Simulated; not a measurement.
# How long does CCSD(T) take for C4H3F3O?

C4H3F3O (SMILES FC1=CCOC1(F)F) has 11 atoms, and is taken here as neutral and with spin multiplicity 1. A run at the CCSD(T)/def2-SVP level (127 basis functions) finished in 35 s, on 2 threads of an Intel Xeon at 2.7 GHz. Every run below took under a minute.

Neighbour distances: C–F 1.32 to 1.36 Å, C–O 1.36 to 1.44 Å, C–C 1.33 to 1.51 Å, C–H 1.09 to 1.10 Å. Single points, computed with an electronic-structure code. Each run used 2 threads of an Intel Xeon at 2.7 GHz.
- MP2 (def2-TZVPP, 290 functions; 8 frozen orbitals): 11 s; energy −528.18717 hartree, correlation energy −1.59616 hartree
- CCSD(T) (def2-SVP, 127 functions; 8 frozen orbitals): 35 s; energy −527.26392 hartree, correlation energy −1.31332 hartree

No ratio is drawn from the two times, since the runs differ in settings.

Another geometry was used too. Neighbour distances: C–F 1.32 to 1.36 Å, C–O 1.36 to 1.43 Å, C–C 1.32 to 1.52 Å, C–H 1.07 to 1.10 Å. Single point, computed with an electronic-structure code. Settings: def2-SVP (127 functions); no search from other starts. r²SCAN-D4 took 2.7 s on 2 threads of an Intel Xeon at 2.7 GHz. Result: energy −528.30164 hartree.

The CCSD(T)/def2-SVP run was launched with `dft run input.yaml --threads 2 --pin off --max-ram 4350MiB --events-out events.jsonl --progress --plain --runs-dir runs`.

Each time is the wall time of a single run on a shared host, where other jobs can slow it. The program was a development build of December 2026, and later builds may differ in speed. Unless noted, its times include a search for a lower state from other starts. Results belong to these settings; their convergence is not shown here.
